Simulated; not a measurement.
# C2H6B2FLi: results and run times by method

C2H6B2FLi has 12 atoms, and is taken here as neutral and with spin multiplicity 1. A run at the r²SCAN-D4/def2-SVP level (109 basis functions) needed 1.9 s, on 2 threads of an Intel Xeon at 2.7 GHz.

Neighbour distances include: B–F 1.33 Å, C–C 1.35 Å, Li–F 1.94 Å, B–C 1.53 Å. Single points, run with an electronic-structure code. Hardware for each run: 2 threads of an Intel Xeon at 2.7 GHz.

| Method | Basis | Energy (hartree) | Wall time | Notes |
| --- | --- | --- | --- | --- |
| r²SCAN-D4 | def2-SVP (109 functions) | −236.51961 | 1.9 s | no search from other starts |
| HF | STO-3G (36 functions) | −232.43240 | 0.23 s |  |

No cost ratio is given, since the runs differ in settings.

The r²SCAN-D4/def2-SVP run was launched with `dft run input.yaml --threads 2 --pin off --max-ram 4350MiB --events-out events.jsonl --progress --plain --runs-dir runs`.

Each time is the wall time of a single run on a shared host, where other jobs can slow it. The times of the program are those of a development build of December 2026. Unless noted, its times include a search for a lower state from other starts. The results hold for the settings shown, and need not be converged.
